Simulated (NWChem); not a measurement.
# How long does B3LYP take for GeNH4S?

GeNH4S has 7 atoms, and is taken here with a charge of −1 and with spin multiplicity 1. A run at the B3LYP/6-31G* level (77 basis functions) took 40 s in NWChem, on 1 thread of an Intel Xeon Platinum 8488C (Sapphire Rapids). Every run below took under a minute.

Neighbour distances: Ge–S 2.46 Å, Ge–N 1.94 Å, S–H 1.31 Å, N–H 1.01 to 1.02 Å. No bond of normal length joins GeNH3S and H, which come within 1.92 Å. Single points with forces, computed with NWChem 7.3.0. Each one ran with 1 thread of an Intel Xeon Platinum 8488C (Sapphire Rapids).

| Method | Basis | Energy (hartree) | HOMO–LUMO gap (eV) | Wall time | Notes |
| --- | --- | --- | --- | --- | --- |
| HF | 3-21G (52 functions) | −2517.39293 | 11.26 | 5.1 s |  |
| B3LYP | 6-31G* (77 functions) | −2532.16131 | 5.41 | 40 s | Cartesian functions |

No cost ratio is given, since the runs differ in settings.

The B3LYP/6-31G* run was launched with `nwchem run.nw > run.out`.

Times are wall-clock times, each measured once on a shared host, where other jobs can slow it. Results belong to these settings; their convergence is not shown here.
